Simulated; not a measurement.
# BSiNH5Cl3 at 2 levels of theory: results, times and hardware

BSiNH5Cl3 (SMILES [NH3+][Si](Cl)(Cl)[BH2-]Cl) has 11 atoms, and is taken here as neutral and with spin multiplicity 1. A run at the r²SCAN-D4/def2-SVP level (125 basis functions) needed 2.8 s, on 2 threads of an Arm Neoverse V2.

Neighbour distances include: Si–Cl 2.05 to 2.06 Å, B–Cl 1.93 Å, Si–N 1.97 Å, B–Si 1.98 Å. Single points, run with an electronic-structure code. Each one ran with 2 threads of an Arm Neoverse V2.
- r²SCAN-D4 (def2-SVP, 125 functions; no search from other starts): 2.8 s; energy −1752.11475 hartree, HOMO–LUMO gap 5.22 eV
- HF (STO-3G, 51 functions): 0.24 s; energy −1730.54526 hartree

No ratio is drawn from the two times, since the runs differ in settings.

The r²SCAN-D4/def2-SVP run was launched with `dft run input.yaml --threads 2 --pin off --max-ram 5220MiB --events-out events.jsonl --progress --plain --runs-dir runs`.

Each time is the wall time of a single run on a shared host, where other jobs can slow it. The times of the program are those of a development build of December 2026. Unless noted, its times include a search for a lower state from other starts. Results belong to these settings; their convergence is not shown here.
